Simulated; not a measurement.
The cost of calculations on CH5B3

CH5B3 (SMILES CB1BB1) has 9 atoms, and is taken here as neutral and with spin multiplicity 1. A run at the CCSD(T)/def2-TZVPP level (194 basis functions) took 49 s, on 2 threads of an Intel Xeon Platinum 8259CL (Cascade Lake). Every run below took under a minute.

Neighbour distances: B–C 1.54 Å, B–B 1.46 to 1.73 Å, C–H 1.09 Å, B–H 1.18 to 1.23 Å. Single points, computed with an electronic-structure code. Settings: def2-TZVPP (194 functions). Each one ran with 2 threads of an Intel Xeon Platinum 8259CL (Cascade Lake).

Method     Energy (hartree)  Correlation energy (hartree)  HOMO–LUMO gap (eV)  Wall time  Notes
PBE-D4     −115.42059        –                             –                   3.7 s
r²SCAN-D4  −115.52411        –                             –                   5.5 s
B3LYP-D4   −115.62429        –                             –                   4.4 s
PBE0-D4    −115.44371        –                             4.85                4.2 s
ωB97M-V    −115.53091        –                             –                   12 s
CCSD(T)    −115.29705        −0.55144                      –                   49 s       4 frozen orbitals

At the same numerical settings on the same kind of machine, ωB97M-V took about 3.1 times as long as PBE-D4, and CCSD(T) about 13 times. No ratio to PBE-D4 is drawn for r²SCAN-D4, because of possibly different loads on the hosts.

The CCSD(T) run was launched with:
    dft run in.yaml --threads 2 --pin off --events-out ev --progress --plain --max-ram 4352MiB

Times are wall-clock times, each measured once on a shared host, where other jobs can slow it. The program was a development build of December 2026, and later builds may differ in speed. Unless noted, its times include a search for a lower state from other starts. Results belong to these settings; their convergence is not shown here.
